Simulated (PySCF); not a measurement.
# The cost of calculations on C11H13O2

C11H13O2 (SMILES C=CC(C)([O-])OCc1ccccc1) has 26 atoms, and is taken here with a charge of −1 and with spin multiplicity 1. A run at the ωB97X-D3(BJ)/ma-def2-SVP level (299 basis functions) took 57 s in PySCF, on 1 thread of an Arm Neoverse V1. Every run below took under five minutes.

Neighbour distances: C–O 1.28 to 1.61 Å, C–C 1.33 to 1.54 Å, C–H 1.09 to 1.12 Å. Single points, run with PySCF 2.14.0 (with in-house routines). Settings: density fitting. Each run used 1 thread of an Arm Neoverse V1.
- BP86-D3(BJ) (def2-SVP, 247 functions): 66 s; energy −577.04990 hartree, HOMO–LUMO gap 1.84 eV
- ωB97X-D3(BJ) (ma-def2-SVP, 299 functions): 57 s; energy −577.28763 hartree, HOMO–LUMO gap 7.88 eV

No cost ratio is given, since the runs differ in settings. The highest filled level lies above zero in at least one run, where the extra charge is then held only by the finite basis.

Each time is the wall time of a single run on a shared host, where other jobs can slow it. The results hold for the settings shown, and need not be converged.
